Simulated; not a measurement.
# How long does PBE0 take for C5H8CuNS?

C5H8CuNS has 16 atoms, and is taken here as neutral and with spin multiplicity 3, which need not be its ground state. A run at the PBE0-D4/def2-TZVP level (316 basis functions) took 2.0 min, on 4 threads of an Arm Neoverse V2.

Neighbour distances include: Cu–S 2.22 Å, Cu–C 1.84 Å, C–S 1.86 to 1.88 Å, C–N 1.18 Å. Single points, run with an electronic-structure code. Settings: def2-TZVP (316 functions); unrestricted; no search from other starts. Hardware for each run: 4 threads of an Arm Neoverse V2.

| Method | Energy (hartree) | Wall time | Notes |
| --- | --- | --- | --- |
| PBE-D4 | −2288.07535 | 13 s | started from an earlier run |
| r²SCAN-D4 | −2288.61306 | 30 s | started from an earlier run |
| PBE0-D4 | −2288.11133 | 2.0 min |  |

No ratio to PBE-D4 is drawn for r²SCAN-D4 or PBE0-D4, because of different settings or a start from an earlier run.

The PBE0-D4 run was launched with `dft run in.yaml --threads 4 --pin off --events-out ev --progress --plain --max-ram 4787MiB`.

Each time is the wall time of a single run on a shared host, where other jobs can slow it. The program was a development build of December 2026, and later builds may differ in speed. Results belong to these settings; their convergence is not shown here.
